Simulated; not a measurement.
# Si4NH13ClF at 12 levels of theory: results, times and hardware

Si4NH13ClF has 20 atoms, and is taken here as neutral and with spin multiplicity 1. A run at the CCSD(T)/def2-TZVPP level (454 basis functions) needed 24 s, on one NVIDIA H100 GPU and 4 threads of an AMD EPYC 7R13 (Zen 3). Every run below took under a minute.

Neighbour distances include: Si–Cl 2.13 Å, Si–Si 2.33 to 2.34 Å, Si–H 1.48 to 1.51 Å, F–H 0.93 Å. No bond of normal length joins Si4H9Cl, NH3 and HF, which come within 1.67 Å. The geometry need not be a minimum. Single points, computed with an electronic-structure code.

| Method | Basis | Energy (hartree) | Correlation energy (hartree) | HOMO–LUMO gap (eV) | Wall time | Hardware | Notes |
| --- | --- | --- | --- | --- | --- | --- | --- |
| BLYP-D4 | def2-TZVPP (454 functions) | −1780.73118 | – | – | 2.3 s | 1 × NVIDIA H100 + 4 threads, AMD EPYC 7R13 (Zen 3) |  |
| PBE-D4 | def2-TZVPP (454 functions) | −1779.81089 | – | – | 2.5 s | 1 × NVIDIA H100 + 4 threads, AMD EPYC 7R13 (Zen 3) |  |
| B97M-V | def2-TZVPP (454 functions) | −1780.30508 | – | – | 3.4 s | 1 × NVIDIA H100 + 4 threads, AMD EPYC 7R13 (Zen 3) |  |
| r²SCAN-D4 | def2-TZVPP (454 functions) | −1780.55386 | – | – | 2.5 s | 1 × NVIDIA H100 + 4 threads, AMD EPYC 7R13 (Zen 3) |  |
| HF | STO-3G (68 functions) | −1756.35525 | – | – | 0.35 s | 4 threads, AMD EPYC 7R13 (Zen 3) |  |
| B3LYP-D4 | def2-TZVPP (454 functions) | −1780.90714 | – | – | 2.3 s | 1 × NVIDIA H100 + 4 threads, AMD EPYC 7R13 (Zen 3) |  |
| PBE0-D4 | def2-TZVPP (454 functions) | −1779.97376 | – | 6.97 | 2.4 s | 1 × NVIDIA H100 + 4 threads, AMD EPYC 7R13 (Zen 3) |  |
| ωB97M-V | def2-TZVPP (454 functions) | −1780.56923 | – | – | 3.6 s | 1 × NVIDIA H100 + 4 threads, AMD EPYC 7R13 (Zen 3) |  |
| B2PLYP | def2-TZVPP (454 functions) | −1780.03267 | – | – | 4.0 s | 1 × NVIDIA H100 + 4 threads, AMD EPYC 7R13 (Zen 3) | 27 frozen orbitals |
| MP2 | def2-QZVPP (854 functions) | −1778.22705 | −1.31856 | – | 6.0 s | 1 × NVIDIA H100 + 4 threads, AMD EPYC 7R13 (Zen 3) | 27 frozen orbitals |
| RPA@PBE | def2-TZVPP (454 functions) | −1778.88531 | −2.13940 | – | 4.3 s | 1 × NVIDIA H100 + 4 threads, AMD EPYC 7R13 (Zen 3) | 27 frozen orbitals |
| CCSD(T) | def2-TZVPP (454 functions) | −1778.22515 | −1.37170 | – | 24 s | 1 × NVIDIA H100 + 4 threads, AMD EPYC 7R13 (Zen 3) | 27 frozen orbitals |

No ratio to PBE-D4/def2-TZVPP is drawn for the higher levels, because of different settings or a GPU on a shared host.

The CCSD(T)/def2-TZVPP run was launched with `dft run in.yaml --threads 4 --pin off --events-out ev --progress --plain --max-ram 46080MiB --backend cuda --devices 0, --max-vram 37GiB`.

Each time is the wall time of a single run on a host shared with other jobs, which makes it rough. Other jobs may have used the GPU too. The times of the program are those of a development build of December 2026. Unless noted, its times include a search for a lower state from other starts. Results belong to these settings; their convergence is not shown here.
